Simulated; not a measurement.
# Timings for AlSiH7SO: HF and r²SCAN

AlSiH7SO has 11 atoms, and is taken here as neutral and with spin multiplicity 1. A run at the r²SCAN-D4/def2-SVP level (103 basis functions) took 1.9 s, on 2 threads of an Arm Neoverse V1.

Neighbour distances include: Al–S 2.20 Å, Si–O 1.64 Å, Al–O 1.67 Å, S–H 1.33 Å. No bond of normal length joins AlSiH5SO, H and H, which come within 0.83 Å. Single points, computed with an electronic-structure code. Each run used 2 threads of an Arm Neoverse V1.

| Method | Basis | Energy (hartree) | Wall time | Notes |
| --- | --- | --- | --- | --- |
| r²SCAN-D4 | def2-SVP (103 functions) | −1009.15792 | 1.9 s | no search from other starts |
| HF | STO-3G (39 functions) | −995.73139 | 0.16 s |  |

No cost ratio is given, since the runs differ in settings.

The r²SCAN-D4/def2-SVP run was launched with `dft run input.yaml --threads 2 --pin off --max-ram 4350MiB --events-out events.jsonl --progress --plain --runs-dir runs`.

Times are wall-clock times, each measured once on a host shared with other jobs, which makes it rough. The program was a development build of December 2026, and later builds may differ in speed. Unless noted, its times include a search for a lower state from other starts. Results belong to these settings; their convergence is not shown here.
